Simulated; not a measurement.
# Cu16Te at 3 levels of theory: results, times and hardware

The system is a slab of composition Cu16Te. A run at the r²SCAN level (17 atoms, 6×6×1 k mesh) finished in 24 s, on one NVIDIA H100 GPU and 2 threads of an AMD EPYC 7R13 (Zen 3).

Cell: 17 atoms, edges of 5.105, 5.105 and 21.915 Å, angles of 90°. Single points with forces, computed with an electronic-structure code. Settings: a 6×6×1 k mesh; no spin polarisation. Hardware for each run: one NVIDIA H100 GPU and 2 threads of an AMD EPYC 7R13 (Zen 3).

| Method | Basis | Gap (eV) | Largest force (eV/Å) | Wall time |
| --- | --- | --- | --- | --- |
| LDA | PAW, 420 eV | none | 0.763 | 44 s |
| PBE | PAW, 420 eV | none | 0.364 | 42 s |
| r²SCAN | PAW, 500 eV | none | 0.435 | 24 s |

No ratio to PBE is drawn for r²SCAN, since the runs differ in settings. A busy host probably lengthened the runs of LDA and r²SCAN.

Each time is the wall time of a single run on a shared host, where other jobs can slow it. Other jobs may have used the GPU too. The times of the program are those of a development build of December 2026. Results belong to these settings; their convergence is not shown here.
